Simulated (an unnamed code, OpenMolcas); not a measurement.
# BSiH5O at 15 levels of theory: results, times and hardware

BSiH5O (SMILES OB[SiH3]) has 8 atoms, and is taken here as neutral and with spin multiplicity 1. A run at the CCSD(T)/def2-TZVPP level (174 basis functions) took 23 s in the unnamed code, on 2 threads of an Arm Neoverse V1.

Neighbour distances include: B–Si 2.03 Å, B–O 1.35 Å, Si–H 1.49 Å, O–H 0.96 Å. Single points, computed with the unnamed code. Each run used 2 threads of an Arm Neoverse V1.

| Method | Basis | Energy (hartree) | Correlation energy (hartree) | HOMO–LUMO gap (eV) | Dipole (D) | Wall time | Notes |
| --- | --- | --- | --- | --- | --- | --- | --- |
| BLYP-D4 | def2-TZVPP (174 functions) | −392.61945 | – | 4.65 | – | 1.5 s |  |
| revPBE-D4 | def2-TZVPP (174 functions) | −392.56403 | – | 4.64 | – | 1.4 s |  |
| B97M-V | def2-TZVPP (174 functions) | −392.55766 | – | 5.12 | – | 7.0 s |  |
| r²SCAN-D4 | def2-TZVPP (174 functions) | −392.55987 | – | 5.12 | 2.11 | 3.8 s | also forces |
| HSE06-D4 | def2-TZVPP (174 functions) | −392.39139 | – | 6.03 | – | 2.3 s |  |
| LC-ωPBE | def2-TZVPP (174 functions) | −392.49043 | – | 11.85 | – | 1.9 s |  |
| PBE0-D4 | def2-TZVPP (174 functions) | −392.40403 | – | 6.82 | – | 1.9 s |  |
| B2PLYP | def2-TZVPP (174 functions) | −392.44544 | – | – | – | 3.2 s | 7 frozen orbitals |
| MP2 | def2-QZVPP (334 functions) | −391.99162 | −0.50654 | – | – | 11 s | 7 frozen orbitals |
| RPA@PBE | def2-TZVPP (174 functions) | −392.26029 | −0.82852 | – | – | 3.3 s | 7 frozen orbitals |
| CCSD(T) | def2-TZVPP (174 functions) | −391.99779 | −0.52670 | – | – | 23 s | 7 frozen orbitals |

On like hardware and at like settings, B2PLYP/def2-TZVPP took about 2.1 times as long as BLYP-D4/def2-TZVPP, RPA@PBE/def2-TZVPP about 2.2 times and CCSD(T)/def2-TZVPP about 15 times. No ratio to BLYP-D4/def2-TZVPP is drawn for r²SCAN-D4/def2-TZVPP or MP2/def2-QZVPP, since the runs differ in settings.

Another geometry was used too. Neighbour distances include: B–Si 1.97 Å, B–O 1.33 Å, Si–H 1.47 Å, O–H 0.96 Å. Single points, computed with OpenMolcas 26.06. Each run used 1 thread of an Intel Xeon Platinum 8259CL (Cascade Lake).

| Method | Basis | Energy (hartree) | Correlation energy (hartree) | HOMO–LUMO gap (eV) | Dipole (D) | Notes |
| --- | --- | --- | --- | --- | --- | --- |
| PBE | 6-31G* (56 functions) | −392.27133 | – | 4.69 | 2.61 | also forces |
| TPSS | aug-cc-pVDZ (118 functions) | −392.64569 | – | 4.91 | 2.34 | also forces |
| B3LYP | 6-31G* (56 functions) | −392.58823 | – | 6.62 | 2.61 | also forces |
| B2PLYP | 6-31+G* (68 functions) | −392.32371 | – | – | – | 7 frozen orbitals |
| MP2 | 6-31G** (71 functions) | −391.75909 | −0.36100 | – | – | 7 frozen orbitals |
| CISD | ANO-XS-VDZP (71 functions) | −392.42225 | −0.37245 | – | – | DKH2 |
| CCSD(T) | cc-pVDZ (71 functions) | −391.84516 | −0.43005 | – | – | 7 frozen orbitals; RICD fitting |

On like hardware and at like settings, B3LYP/6-31G* took about as long as PBE/6-31G*. No ratio to PBE/6-31G* is drawn for the other higher levels, since the runs differ in settings.

The CCSD(T)/def2-TZVPP run was launched with `dft run in.yaml --threads 2 --pin off --events-out ev --progress --plain --max-ram 4352MiB`.

Each time is the wall time of a single run on a shared host, where other jobs can slow it. The unnamed code was a development build of December 2026, and later builds may differ in speed. Unless noted, its times include a search for a lower state from other starts. Results belong to these settings; their convergence is not shown here.
